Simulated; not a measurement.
How long does r²SCAN take for CH2OSSb?

CH2OSSb (SMILES C=O.[S+]#[Sb]) has 6 atoms, and is taken here with a charge of +1 and with spin multiplicity 1. A run at the r²SCAN-D4/def2-SVP level (82 basis functions) finished in 2.4 s, on 2 threads of an Intel Xeon at 2.5 GHz (Skylake/Cascade Lake).

Neighbour distances: Sb–S 2.20 Å, C–O 1.21 Å, C–H 1.10 Å. No bond of normal length joins CH2O and SbS, which come within 2.58 Å. Single points, run with an electronic-structure code. Hardware for each run: 2 threads of an Intel Xeon at 2.5 GHz (Skylake/Cascade Lake).

Method     Basis                    Energy (hartree)  HOMO–LUMO gap (eV)  Wall time  Notes
r²SCAN-D4  def2-SVP (82 functions)  −752.48829        2.35                2.4 s      no search from other starts; core potential
HF         STO-3G (48 functions)    −6756.71853       –                   1.1 s

No ratio is drawn from the two times, since the runs differ in settings.

The r²SCAN-D4/def2-SVP run was launched with:
    dft run input.yaml --threads 2 --pin off --max-ram 4350MiB --events-out events.jsonl --progress --plain --runs-dir runs

Times are wall-clock times, each measured once on a shared host, where other jobs can slow it. The times of the program are those of a development build of December 2026. Unless noted, its times include a search for a lower state from other starts. The results hold for the settings shown, and need not be converged.
